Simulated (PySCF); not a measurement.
# How long does PBE0 take for C8H8S?

C8H8S (SMILES CC(=S)C12C3C4C3C1C42) has 17 atoms, and is taken here as neutral and with spin multiplicity 1. An NMR calculation at the PBE0/pcSseg-1 level (200 basis functions) took 26 s in PySCF, on 1 thread of an Arm Neoverse V2. Every run below took under a minute.

Neighbour distances: C–S 1.64 Å, C–C 1.43 to 1.54 Å, C–H 1.07 to 1.09 Å. NMR calculations, computed with PySCF 2.14.0 (with in-house routines). Settings: pcSseg-1 (200 functions); density fitting. Hardware for each run: 1 thread of an Arm Neoverse V2.

| Method | Mean C shielding (ppm) | Mean H shielding (ppm) | HOMO–LUMO gap (eV) | Wall time | Notes |
| --- | --- | --- | --- | --- | --- |
| CAM-B3LYP | 108.4 | 28.63 | 6.98 | 38 s | continuum solvent, dimethylsulfoxide |
| PBE0 | 110.8 | 28.51 | 4.51 | 26 s | continuum solvent, tetrahydrofuran |

No cost ratio is given, since the runs differ in settings.

Each time is the wall time of a single run on a host shared with other jobs, which makes it rough. The results hold for the settings shown, and need not be converged.
